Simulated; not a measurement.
What PBE and CCSD(T) cost for Cu4

Cu4 has 4 atoms, and is taken here with a charge of −1 and with spin multiplicity 2. A run at the CCSD(T)/def2-SVPD level (136 basis functions) finished in 73 s, on 4 threads of an Arm Neoverse V1, building on an earlier run.

Neighbour distances: Cu–Cu 2.24 to 2.31 Å. Single points, computed with an electronic-structure code. Settings: unrestricted; no search from other starts; started from an earlier run. Each run used 4 threads of an Arm Neoverse V1.

Method     Basis                       Energy (hartree)  Correlation energy (hartree)  Wall time  Notes
PBE-D4     def2-TZVPD (192 functions)  −6561.24314       –                             6.0 s      also forces
revPBE-D4  def2-TZVPD (192 functions)  −6561.81573       –                             5.5 s
r²SCAN-D4  def2-TZVPD (192 functions)  −6562.13676       –                             14 s
PBE0-D4    def2-TZVPD (192 functions)  −6561.19579       –                             15 s
PBE-QIDH   def2-TZVPD (192 functions)  −6560.02987       –                             25 s       36 frozen orbitals
CCSD(T)    def2-SVPD (136 functions)   −6556.03890       −1.21999                      73 s       36 frozen orbitals

No ratio to PBE-D4/def2-TZVPD is drawn for the higher levels, since the runs differ in settings. The highest filled level lies above zero in at least one run, where the extra charge is then held only by the finite basis. ⟨S²⟩ of the unrestricted determinant reaches 1.18, against 0.75 for a pure spin state.

The CCSD(T)/def2-SVPD run was launched with:
    dft run in.yaml --threads 4 --pin off --events-out ev --progress --plain --max-ram 4787MiB

Times are wall-clock times, each measured once on a host shared with other jobs, which makes it rough. The program was a development build of December 2026, and later builds may differ in speed. Results belong to these settings; their convergence is not shown here.
